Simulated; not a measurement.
# How long does HSE06 take for MgAl32P32?

The system is a supercell of composition MgAl32P32 with a charge of +1 per cell. A run at the HSE06 level (65 atoms, 1×1×1 shifted k mesh) took 20 s, on one NVIDIA GB200 GPU and 8 threads of an Arm Neoverse V2. Every run below took under a minute.

Cell: 65 atoms, edges of 10.940 Å, angles of 90°, 20.14 Å³ per atom. Single points with forces, populations and analysis of states, computed with an electronic-structure code. Settings: a 1×1×1 shifted k mesh; spin-polarised; symmetry off. Hardware for each run: one NVIDIA GB200 GPU and 8 threads of an Arm Neoverse V2.

| Method | Basis | Gap (eV) | Largest force (eV/Å) | Net moment (μB) | Wall time |
| --- | --- | --- | --- | --- | --- |
| r²SCAN | PAW, 500 eV | 0.16 | 0.133 | 1.00 | 5.0 s |
| HSE06 | PAW, 420 eV | – | 0.110 | – | 20 s |

No ratio is drawn from the two times, since the runs differ in settings. At one k point in this cell, the results of HSE06 may be off.

The HSE06 run was launched with `dft run in.yaml --threads 8 --pin off --max-ram 118750MiB --runs-dir r --events-out ev --progress --plain --backend cuda --devices 0, --max-vram 170GiB`.

Each time is the wall time of a single run on a host shared with other jobs, which makes it rough. Other jobs may have used the GPU too. The program was a development build of December 2026, and later builds may differ in speed. With spin, its times can include a search for a lower state. Gaps lie between the cell's highest filled and lowest empty level on the k mesh. The results hold for the settings shown, and need not be converged.
